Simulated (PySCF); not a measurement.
The cost of calculations on C7H7BrO2

C7H7BrO2 (SMILES CCc1ccoc1C(=O)Br) has 17 atoms, and is taken here as neutral and with spin multiplicity 1. An NMR calculation at the PBE0/pcSseg-1 level (229 basis functions) finished in 41 s in PySCF, on 1 thread of an Arm Neoverse V2. Every run below took under a minute.

Neighbour distances: C–Br 1.96 Å, C–O 1.19 to 1.35 Å, C–C 1.37 to 1.53 Å, C–H 1.09 to 1.10 Å. NMR calculations, computed with PySCF 2.14.0 (with in-house routines). Settings: pcSseg-1 (229 functions); density fitting. Each one ran with 1 thread of an Arm Neoverse V2.

Method  Mean C shielding (ppm)  Mean H shielding (ppm)  HOMO–LUMO gap (eV)  Wall time  Notes
KT3     79.3                    28.08                   3.60                53 s
PBE0    72.1                    27.81                   5.28                41 s       continuum solvent, water

No ratio is drawn from the two times, since the runs differ in settings.

Each time is the wall time of a single run on a shared host, where other jobs can slow it. The results hold for the settings shown, and need not be converged.
